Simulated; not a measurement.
SiSbH5O at 2 levels of theory: results, times and hardware

SiSbH5O (SMILES O=[SiH2].[SbH3]) has 8 atoms, and is taken here as neutral and with spin multiplicity 1. A run at the r²SCAN-D4/def2-SVP level (83 basis functions) took 4.8 s, on 2 threads of an AMD EPYC (Zen 3). Every run below took under ten seconds.

Neighbour distances: Si–O 1.51 Å, Sb–H 1.69 to 1.71 Å, Si–H 1.45 to 1.46 Å. No bond of normal length joins SiH2O and SbH3, which come within 2.93 Å. Single points, computed with an electronic-structure code. Each run used 2 threads of an AMD EPYC (Zen 3).

Method     Basis                    Energy (hartree)  Wall time  Notes
r²SCAN-D4  def2-SVP (83 functions)  −607.78753        4.8 s      no search from other starts; core potential
HF         STO-3G (46 functions)    −6613.58680       1.7 s

No cost ratio is given, since the runs differ in settings.

The r²SCAN-D4/def2-SVP run was launched with:
    dft run input.yaml --threads 2 --pin off --max-ram 4350MiB --events-out events.jsonl --progress --plain --runs-dir runs

Each time is the wall time of a single run on a host shared with other jobs, which makes it rough. The program was a development build of December 2026, and later builds may differ in speed. Unless noted, its times include a search for a lower state from other starts. The results hold for the settings shown, and need not be converged.
